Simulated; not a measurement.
# Timings for C3H6BCl: r²SCAN, CCSD(T) and more

C3H6BCl (SMILES BC1CC1Cl) has 11 atoms, and is taken here as neutral and with spin multiplicity 1. A run at the CCSD(T)/def2-SVP level (104 basis functions) needed 7.8 s, on 2 threads of an Intel Xeon Platinum 8259CL (Cascade Lake). Every run below took under ten seconds.

Neighbour distances include: C–Cl 1.78 Å, C–C 1.48 to 1.57 Å, B–C 1.53 Å, C–H 1.10 Å. Single points, computed with an electronic-structure code. Each one ran with 2 threads of an Intel Xeon Platinum 8259CL (Cascade Lake).
- MP2 (def2-TZVPP, 250 functions; 9 frozen orbitals): 6.3 s; energy −602.08060 hartree, correlation energy −0.79294 hartree
- CCSD(T) (def2-SVP, 104 functions; 9 frozen orbitals): 7.8 s; energy −601.68397 hartree, correlation energy −0.70801 hartree

No ratio is drawn from the two times, since the runs differ in settings.

Another geometry was used too. Neighbour distances include: C–Cl 1.76 Å, C–C 1.48 to 1.53 Å, B–C 1.54 Å, C–H 1.08 Å. Single point, computed with an electronic-structure code. Settings: def2-SVP (104 functions); no search from other starts. r²SCAN-D4 took 1.7 s on 2 threads of an Intel Xeon Platinum 8259CL (Cascade Lake). Result: energy −602.55201 hartree, HOMO–LUMO gap 4.67 eV.

The CCSD(T)/def2-SVP run was launched with `dft run input.yaml --threads 2 --pin off --max-ram 5220MiB --events-out events.jsonl --progress --plain --runs-dir runs`.

Each time is the wall time of a single run on a shared host, where other jobs can slow it. The program was a development build of December 2026, and later builds may differ in speed. Unless noted, its times include a search for a lower state from other starts. The results hold for the settings shown, and need not be converged.
